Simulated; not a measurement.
# Timings for ZrNH: PBE, RPA@PBE and more

ZrNH has 3 atoms, and is taken here as neutral and with spin multiplicity 5, which need not be its ground state. A run at the RPA@PBE/def2-TZVPP level (101 basis functions) needed 8.0 s, on one NVIDIA H100 GPU and 2 threads of an AMD EPYC 7R13 (Zen 3).

Neighbour distances: Zr–N 1.79 Å, N–H 1.01 Å. Single points, computed with an electronic-structure code. Settings: def2-TZVPP (101 functions); unrestricted; core potential.

| Method | Energy (hartree) | Correlation energy (hartree) | Dipole (D) | Wall time | Hardware | Notes |
| --- | --- | --- | --- | --- | --- | --- |
| PBE | −102.17795 | – | – | 20 s | 1 × NVIDIA H100 + 2 threads, AMD EPYC 7R13 (Zen 3) |  |
| r²SCAN | −102.22749 | – | 0.13 | 23 s | 1 × NVIDIA H100 + 2 threads, AMD EPYC 7R13 (Zen 3) | also forces |
| HF | −101.45609 | – | – | 12 s | 1 thread, AMD EPYC 7R13 (Zen 3) |  |
| B3LYP | −102.24593 | – | – | 3.9 s | 1 × NVIDIA H100 + 2 threads, AMD EPYC 7R13 (Zen 3) |  |
| CAM-B3LYP | −102.15839 | – | – | 7.5 s | 1 × NVIDIA H100 + 2 threads, AMD EPYC 7R13 (Zen 3) |  |
| PBE0 | −102.15861 | – | 0.19 | 3.1 s | 1 × NVIDIA H100 + 2 threads, AMD EPYC 7R13 (Zen 3) | also forces |
| B2PLYP | −102.02198 | – | – | 10 s | 1 × NVIDIA H100 + 2 threads, AMD EPYC 7R13 (Zen 3) | 5 frozen orbitals |
| RPA@PBE | −101.86385 | −0.43588 | – | 8.0 s | 1 × NVIDIA H100 + 2 threads, AMD EPYC 7R13 (Zen 3) | 5 frozen orbitals |

No ratio to PBE is drawn for the higher levels, because of different settings or searches for a lower state.

The RPA@PBE run was launched with `dft run in.yaml --threads 2 --pin off --events-out ev --progress --plain --max-ram 16896MiB --backend cuda --devices 0, --max-vram 18GiB`.

Times are wall-clock times, each measured once on a shared host, where other jobs can slow it. Other jobs may have used the GPU too. The times of the program are those of a development build of December 2026. Unless noted, its times include a search for a lower state from other starts. Results belong to these settings; their convergence is not shown here.
